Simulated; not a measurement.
# CH4BeOS: results and run times by method

CH4BeOS (SMILES C=[O+][BeH-][SH]) has 8 atoms, and is taken here as neutral and with spin multiplicity 1. A run at the r²SCAN-D4/def2-SVP level (75 basis functions) took 2.0 s, on 1 thread of an Arm Neoverse V1. Every run below took under ten seconds.

Neighbour distances include: Be–S 2.00 Å, C–O 1.22 Å, Be–O 1.50 Å, S–H 1.32 Å. Single points, run with an electronic-structure code. Hardware for each run: 1 thread of an Arm Neoverse V1.
- r²SCAN-D4 (def2-SVP, 75 functions; no search from other starts): 2.0 s; energy −528.34859 hartree
- HF (STO-3G, 28 functions): 0.14 s; energy −521.20398 hartree

No ratio is drawn from the two times, since the runs differ in settings.

The r²SCAN-D4/def2-SVP run was launched with `dft run input.yaml --threads 1 --pin off --max-ram 2610MiB --events-out events.jsonl --progress --plain --runs-dir runs`.

Each time is the wall time of a single run on a host shared with other jobs, which makes it rough. The times of the program are those of a development build of December 2026. Unless noted, its times include a search for a lower state from other starts. Results belong to these settings; their convergence is not shown here.
